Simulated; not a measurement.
The cost of calculations on C4H2F4

C4H2F4 (SMILES FC=C(F)C=C(F)F) has 10 atoms, and is taken here as neutral and with spin multiplicity 1. A run at the CCSD(T)/def2-TZVPP level (276 basis functions) needed 5.4 min, on 8 threads of an Arm Neoverse V2. Every run below took under ten minutes.

Neighbour distances: C–F 1.30 to 1.34 Å, C–C 1.33 to 1.44 Å, C–H 1.08 Å. Single points, run with an electronic-structure code. Hardware for each run: 8 threads of an Arm Neoverse V2.

Method     Basis                       Energy (hartree)  Correlation energy (hartree)  HOMO–LUMO gap (eV)  Dipole (D)  Wall time  Notes
LDA        def2-TZVPP (276 functions)  −549.26056        –                             3.77                –           1.4 s
revPBE-D4  def2-TZVPP (276 functions)  −553.02327        –                             3.84                –           1.4 s
B97M-V     def2-TZVPP (276 functions)  −553.03640        –                             4.31                –           5.5 s
r²SCAN-D4  def2-TZVPP (276 functions)  −552.92646        –                             4.16                0.57        3.2 s      also forces
HF         def2-TZVPP (276 functions)  −550.55537        –                             –                   0.85        2.3 s      also forces
HSE06-D4   def2-TZVPP (276 functions)  −552.59463        –                             5.11                –           2.3 s
LC-ωPBE    def2-TZVPP (276 functions)  −552.84132        –                             10.63               –           1.8 s
PBE0-D4    def2-TZVPP (276 functions)  −552.61867        –                             5.88                –           2.6 s
PBE-QIDH   def2-TZVPP (276 functions)  −552.53021        –                             –                   –           4.6 s      8 frozen orbitals
MP2        def2-QZVPP (516 functions)  −552.31646        −1.73757                      –                   –           17 s       8 frozen orbitals
RPA@PBE    def2-TZVPP (276 functions)  −552.89083        −2.43401                      –                   –           4.5 s      8 frozen orbitals
CCSD(T)    def2-TZVPP (276 functions)  −552.23546        −1.68009                      –                   –           5.4 min    8 frozen orbitals

With matching settings and hardware, PBE-QIDH/def2-TZVPP took about 3.3 times as long as LDA/def2-TZVPP, RPA@PBE/def2-TZVPP about 3.3 times and CCSD(T)/def2-TZVPP about 230 times. No ratio to LDA/def2-TZVPP is drawn for r²SCAN-D4/def2-TZVPP or MP2/def2-QZVPP, since the runs differ in settings.

The CCSD(T)/def2-TZVPP run was launched with:
    dft run in.yaml --threads 8 --pin off --events-out ev --progress --plain --max-ram 18278MiB

Times are wall-clock times, each measured once on a shared host, where other jobs can slow it. The times of the program are those of a development build of December 2026. Unless noted, its times include a search for a lower state from other starts. Results belong to these settings; their convergence is not shown here.
